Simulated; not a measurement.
# What HF and r²SCAN cost for C2H8CaSi

C2H8CaSi has 12 atoms, and is taken here as neutral and with spin multiplicity 1. A run at the r²SCAN-D4/def2-SVP level (110 basis functions) finished in 2.3 s, on 2 threads of an Arm Neoverse V2. Every run below took under ten seconds.

Neighbour distances include: Ca–Si 3.38 Å, Ca–C 3.02 Å, Si–C 1.77 to 1.90 Å, Ca–H 1.78 to 1.79 Å. Single points, run with an electronic-structure code. Hardware for each run: 2 threads of an Arm Neoverse V2.

| Method | Basis | Energy (hartree) | Wall time | Notes |
| --- | --- | --- | --- | --- |
| r²SCAN-D4 | def2-SVP (110 functions) | −1047.63412 | 2.3 s | no search from other starts |
| HF | STO-3G (40 functions) | −1034.82891 | 0.16 s |  |

No ratio is drawn from the two times, since the runs differ in settings.

The r²SCAN-D4/def2-SVP run was launched with `dft run input.yaml --threads 2 --pin off --max-ram 4350MiB --events-out events.jsonl --progress --plain --runs-dir runs`.

Times are wall-clock times, each measured once on a host shared with other jobs, which makes it rough. The program was a development build of December 2026, and later builds may differ in speed. Unless noted, its times include a search for a lower state from other starts. The results hold for the settings shown, and need not be converged.
